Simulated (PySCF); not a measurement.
# AsP3Se2O at 2 levels of theory: results, times and hardware

AsP3Se2O has 7 atoms, and is taken here as neutral and with spin multiplicity 1. An NMR calculation at the PBE0/pcSseg-1 level (212 basis functions) finished in 88 s in PySCF, on 1 thread of an Arm Neoverse V1.

Neighbour distances include: As–Se 2.38 Å, P–Se 2.23 Å, As–O 1.81 Å, P–P 2.25 to 2.27 Å. NMR calculations, run with PySCF 2.14.0 (with in-house routines). Settings: pcSseg-1 (212 functions); density fitting. Each run used 1 thread of an Arm Neoverse V1.

| Method | HOMO–LUMO gap (eV) | Wall time | Notes |
| --- | --- | --- | --- |
| PBE0 | 4.82 | 88 s | also field gradients, a triplet excitation and fields on a grid |
| ωB97X-D | 8.19 | 78 s |  |

No cost ratio is given, since the runs differ in settings.

Times are wall-clock times, each measured once on a host shared with other jobs, which makes it rough. The results hold for the settings shown, and need not be converged.
